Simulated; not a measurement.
# How long does r²SCAN take for C4H2F?

C4H2F (SMILES [CH+]=C1C=C1F) has 7 atoms, and is taken here with a charge of +1 and with spin multiplicity 1. A run at the r²SCAN-D4/def2-SVP level (80 basis functions) needed 2.9 s, on 1 thread of an Intel Xeon at 2.5 GHz (Skylake/Cascade Lake). Every run below took under ten seconds.

Neighbour distances: C–F 1.25 Å, C–C 1.22 to 1.62 Å, C–H 1.06 to 1.07 Å. Single points, computed with an electronic-structure code. Each run used 1 thread of an Intel Xeon at 2.5 GHz (Skylake/Cascade Lake).
- r²SCAN-D4 (def2-SVP, 80 functions; no search from other starts): 2.9 s; energy −252.62793 hartree
- HF (STO-3G, 27 functions): 0.41 s; energy −248.34670 hartree

No ratio is drawn from the two times, since the runs differ in settings.

The r²SCAN-D4/def2-SVP run was launched with `dft run input.yaml --threads 1 --pin off --max-ram 2610MiB --events-out events.jsonl --progress --plain --runs-dir runs`.

Times are wall-clock times, each measured once on a shared host, where other jobs can slow it. The times of the program are those of a development build of December 2026. Unless noted, its times include a search for a lower state from other starts. Results belong to these settings; their convergence is not shown here.
